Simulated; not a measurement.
# K2PtH4 at 2 levels of theory: results, times and hardware

The system is a crystal of composition K2PtH4. A relaxation of cell and atoms at the r²SCAN+rVV10 level (7 atoms, 8×8×8 k mesh) needed 45 s, on 4 threads of an Arm Neoverse V1. Every run below took under five minutes.

Starting cell: 7 atoms, space group R-3m, edges of 9.312 Å, angles of 20.2°, 12.05 Å³ per atom. Relaxation of cell and atoms, run with an electronic-structure code. Further output: fields on a grid. Settings: plane waves to 500 eV with PAW; an 8×8×8 k mesh; no spin polarisation. r²SCAN+rVV10 took 45 s on 4 threads of an Arm Neoverse V1. Result: relaxed volume 12.10 Å³/atom, no gap.

Starting cell: 7 atoms, space group P1, edges of 9.190, 9.153 and 9.182 Å, angles of 20.3°, 20.3° and 20.4°, 11.64 Å³ per atom. Relaxation of cell and atoms, computed with an electronic-structure code. Settings: plane waves to 420 eV with PAW; a 6×6×6 k mesh; no spin polarisation. PBEsol took 4.3 min on 4 threads of an Arm Neoverse V1. Result: relaxed volume 16.61 Å³/atom, no gap.

The r²SCAN+rVV10 run was launched with `dft run input.yaml --threads 4 --pin off --max-ram 4608MiB --backend cpu --events-out ev --progress --plain --runs-dir out`.

Times are wall-clock times, each measured once on a host shared with other jobs, which makes it rough. The times of the program are those of a development build of December 2026. Results belong to these settings; their convergence is not shown here.
